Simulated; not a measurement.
# The cost of calculations on CH5NOSi

CH5NOSi (SMILES N[SiH]1CO1) has 9 atoms, and is taken here as neutral and with spin multiplicity 1. A geometry optimisation at the CAM-B3LYP/def2-SVP level (85 basis functions) finished in 28 s, on 2 threads of an Intel Xeon Platinum 8488C (Sapphire Rapids). Every run below took under a minute.

Neighbour distances at the start include: Si–O 1.56 Å, Si–N 1.64 Å, Si–C 2.32 Å, C–O 1.40 Å. Geometry optimisations, computed with an electronic-structure code. Settings: def2-SVP (85 functions).

| Method | Energy (hartree) | Dipole (D) | Wall time | Hardware |
| --- | --- | --- | --- | --- |
| PBE-D4 | −460.04496 | 3.06 | 44 s | 2 threads, Arm Neoverse V1 |
| CAM-B3LYP | −460.29343 | 2.88 | 28 s | 2 threads, Intel Xeon Platinum 8488C (Sapphire Rapids) |

No ratio is drawn from the two times, since the runs differ in hardware and settings.

The CAM-B3LYP run was launched with `dft run input.yaml --threads 2 --pin off --max-ram 3072MiB --backend cpu --events-out ev --progress --plain --runs-dir out`.

Each time is the wall time of a single run on a host shared with other jobs, which makes it rough. The program was a development build of December 2026, and later builds may differ in speed. Unless noted, its times include a search for a lower state from other starts. Results belong to these settings; their convergence is not shown here.
